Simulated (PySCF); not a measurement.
# ErI2: results and run times by method

ErI2 has 3 atoms, and is taken here with a charge of +1 and with spin multiplicity 1. A run at the CAM-B3LYP level (85 basis functions) took 4.3 s in PySCF, on 2 threads of an Intel Xeon 6975P-C (Granite Rapids), building on an earlier run.

Neighbour distances: Er–I 2.71 Å. Single points with forces, run with PySCF 2.14.0. Settings: Er lcecp-1-SVP with ECP57, I def2-SVP with ECP28 (85 functions); density fitting; 11 f electrons in the core, outside the multiplicity; started from an earlier run. Each run used 2 threads of an Intel Xeon 6975P-C (Granite Rapids).

| Method | Energy (hartree) | HOMO–LUMO gap (eV) | Wall time |
| --- | --- | --- | --- |
| CAM-B3LYP | −633.48341 | 5.99 | 4.3 s |
| ωB97X | −633.60473 | 8.13 | 4.6 s |

No ratio is drawn from the two times, because of a start from an earlier run.

The CAM-B3LYP run was launched with `OMP_NUM_THREADS=2 python run.py`.

Times are wall-clock times, each measured once on a host shared with other jobs, which makes it rough. Results belong to these settings; their convergence is not shown here.
